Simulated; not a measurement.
# C5H7FO: results and run times by method

C5H7FO (SMILES C=CC(F)=COC) has 14 atoms, and is taken here as neutral and with spin multiplicity 1. A run at the r²SCAN-D4/def2-SVP level (133 basis functions) needed 3.3 s, on 2 threads of an Arm Neoverse V1. Every run below took under ten seconds.

Neighbour distances: C–F 1.37 Å, C–O 1.35 to 1.41 Å, C–C 1.33 to 1.45 Å, C–H 1.08 to 1.09 Å. Single points, run with an electronic-structure code. Each one ran with 2 threads of an Arm Neoverse V1.
- r²SCAN-D4 (def2-SVP, 133 functions; no search from other starts): 3.3 s; energy −369.27099 hartree, HOMO–LUMO gap 3.99 eV
- HF (STO-3G, 42 functions): 0.24 s; energy −362.89098 hartree

No ratio is drawn from the two times, since the runs differ in settings.

The r²SCAN-D4/def2-SVP run was launched with `dft run input.yaml --threads 2 --pin off --max-ram 5220MiB --events-out events.jsonl --progress --plain --runs-dir runs`.

Times are wall-clock times, each measured once on a host shared with other jobs, which makes it rough. The program was a development build of December 2026, and later builds may differ in speed. Unless noted, its times include a search for a lower state from other starts. The results hold for the settings shown, and need not be converged.
